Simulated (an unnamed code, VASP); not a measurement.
# The cost of calculations on Ca2ThSi8O20

The system is a periodic cell of composition Ca2ThSi8O20. A run at the r²SCAN level (31 atoms, 4×4×4 k mesh) finished in 1.9 min in the unnamed code, on 1 thread of an Intel Xeon 6975P-C (Granite Rapids).

Cell: 31 atoms, space group I422, edges of 9.135 Å, angles of 131.6°, 131.6° and 70.8°, 13.45 Å³ per atom. Single points with forces, stress, populations and field gradients, run with the unnamed code. Settings: a 4×4×4 k mesh. Hardware for each run: 1 thread of an Intel Xeon 6975P-C (Granite Rapids).
- PBE+SOC (plane waves to 420 eV with fully relativistic PAW; noncollinear spin): 10 min; gap 5.07 eV, pressure 4.1 GPa, largest force 0.013 eV/Å
- r²SCAN (plane waves to 500 eV with PAW; no spin polarisation; also fields on a grid): 1.9 min; gap 5.56 eV, pressure −0.3 GPa, largest force 0.480 eV/Å

No cost ratio is given, since the runs differ in settings.

The cell is the same as above. Single point with forces, stress and field gradients, computed with VASP 6.6.1. Settings: plane waves to 800 eV with PAW (Ca_sv, O, Si, Th); a 4×4×4 k mesh; no spin polarisation; r²SCAN. Result: gap 5.55 eV, pressure 0.0 GPa, largest force 0.432 eV/Å.

The r²SCAN (unnamed code) run was launched with `dft run input.yaml --threads 1 --pin off --max-ram 3072MiB --backend cpu --events-out ev --progress --plain --runs-dir out`.

Each time is the wall time of a single run on a host shared with other jobs, which makes it rough. The times of the unnamed code are those of a development build of December 2026. With spin, its times can include a search for a lower state. Gaps are read on the k mesh, which can miss the band edges. The results hold for the settings shown, and need not be converged.
